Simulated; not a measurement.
# What PBE and PBE0 cost for C72H38

C72H38 has 110 atoms, and is taken here with a charge of +1 and with spin multiplicity 2. A run at the PBE0-D4/def2-SVP level (1198 basis functions) took 23 s, on one NVIDIA H100 GPU and 11 threads of an AMD EPYC 7R13 (Zen 3). Every run below took under a minute.

Neighbour distances: C–C 1.23 to 1.43 Å, C–H 1.08 to 1.10 Å. Single points, computed with an electronic-structure code. Settings: def2-SVP (1198 functions); unrestricted; no search from other starts; density fitting. Hardware for each run: one NVIDIA H100 GPU and 11 threads of an AMD EPYC 7R13 (Zen 3).
- PBE-D4 (started from an earlier run): 12 s; energy −2760.59132 hartree
- HF (started from an earlier run): 24 s; energy −2746.05530 hartree
- PBE0-D4: 23 s; energy −2760.73828 hartree

No ratio to PBE-D4 is drawn for PBE0-D4, since the runs differ in settings. ⟨S²⟩ of the unrestricted determinant reaches 9.44, against 0.75 for a pure spin state.

The PBE0-D4 run was launched with `dft run in.yaml --threads 11 --pin off --events-out ev --progress --plain --max-ram 174080MiB --backend cuda --devices 0, --max-vram 75GiB`.

Times are wall-clock times, each measured once on a shared host, where other jobs can slow it. The times of the program are those of a development build of December 2026. Results belong to these settings; their convergence is not shown here.
